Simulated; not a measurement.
# Al2HCl: results and run times by method

Al2HCl has 4 atoms, and is taken here with a charge of +1 and with spin multiplicity 2. A run at the CCSDT(Q)/cc-pVDZ level (59 basis functions) finished in 1.7 min, on 1 thread of an Arm Neoverse N1. Every run below took under five minutes.

Neighbour distances: Al–Cl 2.11 Å, Al–Al 2.54 Å, Al–H 1.58 Å. Single points, run with an electronic-structure code. Settings: cc-pVDZ (59 functions); unrestricted. Hardware for each run: 1 thread of an Arm Neoverse N1.

| Method | Energy (hartree) | Correlation energy (hartree) | Wall time | Notes |
| --- | --- | --- | --- | --- |
| PBE | −944.94147 | – | 3.5 s |  |
| B97M-V | −945.17335 | – | 16 s |  |
| r²SCAN | −945.31650 | – | 11 s | also forces |
| HF | −943.71282 | – | 2.5 s |  |
| B3LYP | −945.46215 | – | 4.9 s |  |
| PBE0 | −945.02692 | – | 6.5 s | also forces |
| r²SCANh | −945.31275 | – | 11 s |  |
| B2PLYP | −945.02448 | – | 5.5 s | 15 frozen orbitals |
| RPA@PBE | −944.08980 | −0.40466 | 6.0 s | 15 frozen orbitals |
| CCSD(T) | −943.96500 | −0.25218 | 16 s | 15 frozen orbitals; also forces |
| CCSDT(Q) | −943.96658 | −0.25376 | 1.7 min | 15 frozen orbitals |

No ratio to PBE is drawn for the higher levels, because of different settings or searches for a lower state. CCSDT(Q) lies 1.58 millihartree below CCSD(T).

The CCSDT(Q) run was launched with `dft run in.yaml --threads 1 --pin off --events-out ev --progress --plain --max-ram 2393MiB`.

Each time is the wall time of a single run on a host shared with other jobs, which makes it rough. The program was a development build of December 2026, and later builds may differ in speed. Unless noted, its times include a search for a lower state from other starts. The results hold for the settings shown, and need not be converged.
